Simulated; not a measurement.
# The cost of calculations on CrAl31As32

The system is a supercell of composition CrAl31As32 with a charge of +1 per cell. A run at the HSE06 level (64 atoms, 1×1×1 shifted k mesh) needed 66 s, on one NVIDIA GB300 GPU and 8 threads of an Arm Neoverse V2. Every run below took under five minutes.

Cell: 64 atoms, edges of 11.348 Å, angles of 90°, 22.83 Å³ per atom. Single point with forces, populations and analysis of states, computed with an electronic-structure code. Settings: plane waves to 420 eV with PAW; a 1×1×1 shifted k mesh; no spin polarisation; symmetry off. HSE06 took 66 s on one NVIDIA GB300 GPU and 8 threads of an Arm Neoverse V2. Result: gap 1.57 eV, largest force 0.451 eV/Å.

Starting cell: 64 atoms, edges of 11.348 Å, angles of 90°, 22.83 Å³ per atom. Its atoms' positions may differ from those above. Relaxation of the atoms, run with an electronic-structure code. Further output: populations. Settings: plane waves to 420 eV with PAW; a 1×1×1 shifted k mesh; no spin polarisation; symmetry off. PBEsol took 6.2 s on one NVIDIA GB300 GPU and 8 threads of an Arm Neoverse V2. Result: no gap.

The HSE06 run was launched with `dft run in.yaml --threads 8 --pin off --max-ram 118750MiB --runs-dir r --events-out ev --progress --plain --backend cuda --devices 0,`.

Times are wall-clock times, each measured once on a host shared with other jobs, which makes it rough. Other jobs may have used the GPU too. The program was a development build of December 2026, and later builds may differ in speed. Gaps lie between the cell's highest filled and lowest empty level on the k mesh. The 1×1×1 mesh is coarse, and a denser one would cost more. Results belong to these settings; their convergence is not shown here.
